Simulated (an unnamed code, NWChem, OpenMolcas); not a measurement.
# Timings for InSi2H7: PBE, CCSD(T) and more

InSi2H7 has 10 atoms, and is taken here with a charge of +1 and with spin multiplicity 2. A run at the CCSD(T)/def2-SVP level (97 basis functions) finished in 2.0 min in the unnamed code, on 1 thread of an Arm Neoverse V1. Every run below took under five minutes.

Neighbour distances: In–Si 2.57 Å, Si–Si 2.34 Å, In–H 1.73 Å, Si–H 1.49 Å. Single points, computed with the unnamed code. Settings: def2-SVP (97 functions); unrestricted; core potential. Hardware for each run: 1 thread of an Arm Neoverse V1.

| Method | Energy (hartree) | Correlation energy (hartree) | Wall time | Notes |
| --- | --- | --- | --- | --- |
| PBE | −772.45584 | – | 19 s |  |
| SVWN5 | −770.06983 | – | 11 s |  |
| r²SCAN | −772.78421 | – | 44 s |  |
| HF | −770.61499 | – | 9.9 s |  |
| B3LYP | −772.88320 | – | 25 s |  |
| HSE06 | −772.50265 | – | 29 s |  |
| PBE0 | −772.51775 | – | 28 s |  |
| B2PLYP | −772.21849 | – | 34 s | 14 frozen orbitals |
| MP2 | −770.89308 | −0.27810 | 9.0 s | 14 frozen orbitals |
| RPA@PBE | −771.16944 | −0.60514 | 38 s | 14 frozen orbitals |
| CCSD(T) | −770.96847 | −0.35348 | 2.0 min | 14 frozen orbitals |

No ratio to PBE is drawn for the higher levels, because of different settings or searches for a lower state. MP2 gives 79 % of the correlation energy of CCSD(T).

The geometry is the same as above. Single points, computed with OpenMolcas 26.06. Settings: def2-SVP (97 functions); unrestricted; core potential. Each run used 1 thread of an Intel Xeon Platinum 8259CL (Cascade Lake).

| Method | Energy (hartree) |
| --- | --- |
| PBE | −772.45584 |
| r²SCAN | −772.78413 |
| HF | −770.61499 |
| PBE0 | −772.51775 |

The geometry is the same as above. Single points, run with NWChem 7.3.0. Settings: def2-SVP (97 functions); unrestricted; core potential. Each run used 1 thread of an Intel Xeon at 2.3 GHz.

| Method | Energy (hartree) | Correlation energy (hartree) | Notes |
| --- | --- | --- | --- |
| PBE | −772.45584 | – |  |
| HF | −770.61499 | – |  |
| PBE0 | −772.51775 | – |  |
| MP2 | −770.89308 | −0.27810 | 14 frozen orbitals |

The CCSD(T) run was launched with `dft run molecule.yaml --threads 1 --pin off --max-ram 3480MiB --events-out events.jsonl --progress --plain --runs-dir runs`.

Times are wall-clock times, each measured once on a shared host, where other jobs can slow it. The times of the unnamed code are those of a development build of December 2026. Unless noted, its times include a search for a lower state from other starts. The results hold for the settings shown, and need not be converged.
